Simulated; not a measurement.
Ti35O72 at 2 levels of theory: results, times and hardware

The system is a supercell of composition Ti35O72 with a charge of −2 per cell. A run at the r²SCAN level (107 atoms, 1×1×1 k mesh) took 10 s, on one NVIDIA H100 GPU and 4 threads of an AMD EPYC 7R13 (Zen 3). Every run below took under a minute.

Cell: 107 atoms, edges of 11.396, 11.396 and 11.091 Å, angles of 110°, 110° and 90°, 11.78 Å³ per atom. Single points with forces, computed with an electronic-structure code. Settings: a 1×1×1 k mesh; no spin polarisation. Each run used one NVIDIA H100 GPU and 4 threads of an AMD EPYC 7R13 (Zen 3).

Method  Basis                         Gap (eV)  Largest force (eV/Å)  Wall time  Notes
PBE     PAW (an earlier set), 420 eV  0.03      0.030                 2.6 s      started from an earlier run
r²SCAN  PAW (an earlier set), 500 eV  0.04      0.271                 10 s

No ratio is drawn from the two times, since the runs differ in settings.

Times are wall-clock times, each measured once on a host shared with other jobs, which makes it rough. Other jobs may have used the GPU too. The program was a development build of December 2026, and later builds may differ in speed. Gaps lie between the cell's highest filled and lowest empty level on the k mesh. Results belong to these settings; their convergence is not shown here.
